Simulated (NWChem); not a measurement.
# How long does PBE0 take for BPNH3Cl?

BPNH3Cl (SMILES [NH]B(P)Cl) has 7 atoms, and is taken here as neutral and with spin multiplicity 2. A run at the PBE0/def2-SVP level (79 basis functions) took 52 s in NWChem, on 1 thread of an Intel Xeon Platinum 8488C (Sapphire Rapids). Every run below took under a minute.

Neighbour distances include: B–Cl 1.71 Å, B–P 2.05 Å, B–N 1.30 Å, P–H 1.39 Å. Single points with forces, run with NWChem 7.3.0. Settings: def2-SVP (79 functions); unrestricted. Each run used 1 thread of an Intel Xeon Platinum 8488C (Sapphire Rapids).

| Method | Energy (hartree) | Dipole (D) | Wall time |
| --- | --- | --- | --- |
| HF | −880.81323 | 2.60 | 33 s |
| PBE0 | −882.26740 | 2.18 | 52 s |

No cost ratio is given, since the runs differ in settings.

The PBE0 run was launched with `nwchem bclh3np.nw > bclh3np.out`.

Each time is the wall time of a single run on a shared host, where other jobs can slow it. The results hold for the settings shown, and need not be converged.
